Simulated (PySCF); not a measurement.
# C7H14 at 2 levels of theory: results, times and hardware

C7H14 (SMILES CC(C)(C)C1CC1) has 21 atoms, and is taken here as neutral and with spin multiplicity 1. A TDDFT calculation at the PBE0/def2-SVPD level (252 basis functions) took 45 s in PySCF, on 1 thread of an Arm Neoverse V1. Every run below took under a minute.

Neighbour distances: C–C 1.50 to 1.53 Å, C–H 1.08 to 1.09 Å. TDDFT calculations with polarisability, run with PySCF 2.14.0 (with in-house routines). Settings: def2-SVPD (252 functions); density fitting.

| Method | Lowest singlet excitation (eV) | HOMO–LUMO gap (eV) | Wall time | Hardware | Notes |
| --- | --- | --- | --- | --- | --- |
| HCTH407 | 6.53 | 6.51 | 50 s | 1 thread, Arm Neoverse V2 | 3 singlets and 5 triplets; Tamm–Dancoff |
| PBE0 | 7.58 | 8.66 | 45 s | 1 thread, Arm Neoverse V1 | 6 singlets and 2 triplets |

No ratio is drawn from the two times, since the runs differ in hardware and settings.

Each time is the wall time of a single run on a host shared with other jobs, which makes it rough. The results hold for the settings shown, and need not be converged.
